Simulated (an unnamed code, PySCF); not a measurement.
# Timings for C5H10: CCSD(T) and more

C5H10 (SMILES C1CCCC1) has 15 atoms, and is taken here as neutral and with spin multiplicity 1. A run at the CCSD(T)/def2-TZVPP level (295 basis functions) took 12 min in the unnamed code, on 4 threads of an Arm Neoverse V1.

Neighbour distances: C–C 1.52 to 1.54 Å, C–H 1.09 to 1.10 Å. Single points, run with the unnamed code. Hardware for each run: 4 threads of an Arm Neoverse V1.

| Method | Basis | Energy (hartree) | Correlation energy (hartree) | HOMO–LUMO gap (eV) | Dipole (D) | Wall time | Notes |
| --- | --- | --- | --- | --- | --- | --- | --- |
| LDA | def2-TZVPP (295 functions) | −194.75586 | – | 7.48 | – | 1.6 s |  |
| BLYP-D4 | def2-TZVPP (295 functions) | −196.52454 | – | 7.59 | – | 2.7 s |  |
| B97M-V | def2-TZVPP (295 functions) | −196.63313 | – | 8.20 | – | 12 s |  |
| r²SCAN-D4 | def2-TZVPP (295 functions) | −196.50174 | – | 8.67 | 0.02 | 5.5 s | also forces |
| HSE06-D4 | def2-TZVPP (295 functions) | −196.37884 | – | 9.06 | – | 3.5 s |  |
| PBE0-D4 | def2-TZVPP (295 functions) | −196.39227 | – | 9.84 | – | 3.2 s |  |
| r²SCANh-D4 | def2-TZVPP (295 functions) | −196.49684 | – | 9.42 | – | 7.0 s |  |
| PBE-QIDH | def2-TZVPP (295 functions) | −196.35928 | – | – | – | 7.0 s | 5 frozen orbitals |
| MP2 | def2-QZVPP (585 functions) | −196.16224 | −0.91927 | – | – | 34 s | 5 frozen orbitals |
| RPA@PBE | def2-TZVPP (295 functions) | −196.64211 | −1.45254 | – | – | 6.5 s | 5 frozen orbitals |
| CCSD(T) | def2-TZVPP (295 functions) | −196.18829 | −0.95430 | – | – | 12 min | 5 frozen orbitals |

At the same numerical settings on the same kind of machine, PBE-QIDH/def2-TZVPP took about 4.4 times as long as LDA/def2-TZVPP, RPA@PBE/def2-TZVPP about 4.1 times and CCSD(T)/def2-TZVPP about 450 times. No ratio to LDA/def2-TZVPP is drawn for r²SCAN-D4/def2-TZVPP or MP2/def2-QZVPP, since the runs differ in settings.

Another geometry was used too. Neighbour distances: C–C 1.53 to 1.55 Å, C–H 1.10 Å. NMR calculations, run with PySCF 2.14.0 (with in-house routines). Settings: pcSseg-1 (135 functions); density fitting. Hardware for each run: 1 thread of an Arm Neoverse V1.

| Method | Mean C shielding (ppm) | Mean H shielding (ppm) | HOMO–LUMO gap (eV) |
| --- | --- | --- | --- |
| PBE | 150.4 | 29.68 | 7.82 |
| B3LYP | 150.0 | 29.92 | 9.55 |

The CCSD(T)/def2-TZVPP run was launched with `dft run in.yaml --threads 4 --pin off --events-out ev --progress --plain --max-ram 10444MiB`.

Each time is the wall time of a single run on a shared host, where other jobs can slow it. The unnamed code was a development build of December 2026, and later builds may differ in speed. Unless noted, its times include a search for a lower state from other starts. Results belong to these settings; their convergence is not shown here.
